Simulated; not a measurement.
# How long does CCSD(T) take for SnSiNHF2?

SnSiNHF2 (SMILES F[Si]1(F)[NH][Sn]1) has 6 atoms, and is taken here as neutral and with spin multiplicity 1. A run at the CCSD(T)/def2-SVP level (91 basis functions) finished in 8.4 s, on 1 thread of an Intel Xeon Platinum 8259CL (Cascade Lake). Every run below took under a minute.

Neighbour distances include: Sn–Si 2.55 Å, Sn–N 2.12 Å, Si–F 1.63 Å, Si–N 1.71 Å. Single points, computed with an electronic-structure code. Settings: core potential. Hardware for each run: 1 thread of an Intel Xeon Platinum 8259CL (Cascade Lake).

| Method | Basis | Energy (hartree) | Correlation energy (hartree) | HOMO–LUMO gap (eV) | Dipole (D) | Wall time | Notes |
| --- | --- | --- | --- | --- | --- | --- | --- |
| PBE0 | def2-TZVPD (225 functions) | −758.74460 | – | 3.62 | 4.15 | 17 s | also forces |
| MP2 | def2-TZVPP (199 functions) | −757.58690 | −1.12414 | – | – | 11 s | 12 frozen orbitals |
| CCSD(T) | def2-SVP (91 functions) | −756.77039 | −0.75811 | – | – | 8.4 s | 12 frozen orbitals |

No ratio to PBE0/def2-TZVPD is drawn for MP2/def2-TZVPP or CCSD(T)/def2-SVP, since the runs differ in settings.

Another geometry was used too. Neighbour distances include: Sn–Si 2.50 Å, Sn–N 2.00 Å, Si–F 1.61 to 1.62 Å, Si–N 1.78 Å. Single point, computed with an electronic-structure code. Settings: def2-SVP (91 functions); no search from other starts; core potential. r²SCAN-D4 took 2.8 s on 1 thread of an Intel Xeon Platinum 8259CL (Cascade Lake). Result: energy −758.60070 hartree, HOMO–LUMO gap 2.55 eV.

The CCSD(T)/def2-SVP run was launched with `dft run input.yaml --threads 1 --pin off --max-ram 2610MiB --events-out events.jsonl --progress --plain --runs-dir runs`.

Times are wall-clock times, each measured once on a host shared with other jobs, which makes it rough. The program was a development build of December 2026, and later builds may differ in speed. Unless noted, its times include a search for a lower state from other starts. The results hold for the settings shown, and need not be converged.
